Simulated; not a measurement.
# What r²SCAN and CCSD(T) cost for C6H3FN2

C6H3FN2 (SMILES C#Cc1nccc(F)n1) has 12 atoms, and is taken here as neutral and with spin multiplicity 1. A run at the CCSD(T)/def2-SVP level (141 basis functions) took 32 s, on 4 threads of an Arm Neoverse V2. Every run below took under a minute.

Neighbour distances: C–F 1.33 Å, C–N 1.31 to 1.35 Å, C–C 1.21 to 1.44 Å, C–H 1.07 to 1.10 Å. Single points, run with an electronic-structure code. Each one ran with 4 threads of an Arm Neoverse V2.
- MP2 (def2-TZVPP, 321 functions; 9 frozen orbitals): 8.4 s; energy −438.92663 hartree, correlation energy −1.54031 hartree
- CCSD(T) (def2-SVP, 141 functions; 9 frozen orbitals): 32 s; energy −438.21127 hartree, correlation energy −1.33112 hartree

No ratio is drawn from the two times, since the runs differ in settings.

Another geometry was used too. Neighbour distances: C–F 1.33 Å, C–N 1.31 to 1.33 Å, C–C 1.20 to 1.42 Å, C–H 1.05 to 1.08 Å. Single point, run with an electronic-structure code. Settings: def2-SVP (141 functions); no search from other starts. r²SCAN-D4 took 1.7 s on 4 threads of an Arm Neoverse V2. Result: energy −439.14876 hartree.

The CCSD(T)/def2-SVP run was launched with `dft run input.yaml --threads 4 --pin off --max-ram 7830MiB --events-out events.jsonl --progress --plain --runs-dir runs`.

Times are wall-clock times, each measured once on a host shared with other jobs, which makes it rough. The times of the program are those of a development build of December 2026. Unless noted, its times include a search for a lower state from other starts. The results hold for the settings shown, and need not be converged.
